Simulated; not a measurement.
# C2H8GaSi at 2 levels of theory: results, times and hardware

C2H8GaSi (SMILES CC[SiH][GaH2]) has 12 atoms, and is taken here as neutral and with spin multiplicity 2. A run at the r²SCAN-D4/def2-SVP level (118 basis functions) took 3.9 s, on 2 threads of an Intel Xeon Platinum 8488C (Sapphire Rapids). Every run below took under ten seconds.

Neighbour distances include: Ga–Si 2.42 Å, Si–C 1.93 Å, C–C 1.52 Å, Ga–H 1.63 to 1.64 Å. Single points, computed with an electronic-structure code. Settings: unrestricted. Each one ran with 2 threads of an Intel Xeon Platinum 8488C (Sapphire Rapids).
- r²SCAN-D4 (def2-SVP, 118 functions; no search from other starts): 3.9 s; energy −2294.82723 hartree
- HF (STO-3G, 45 functions): 8.1 s; energy −2266.03724 hartree

No ratio is drawn from the two times, since the runs differ in settings. ⟨S²⟩ of the unrestricted determinant reaches 1.65, against 0.75 for a pure spin state.

The r²SCAN-D4/def2-SVP run was launched with `dft run input.yaml --threads 2 --pin off --max-ram 4350MiB --events-out events.jsonl --progress --plain --runs-dir runs`.

Each time is the wall time of a single run on a shared host, where other jobs can slow it. The times of the program are those of a development build of December 2026. Unless noted, its times include a search for a lower state from other starts. Results belong to these settings; their convergence is not shown here.
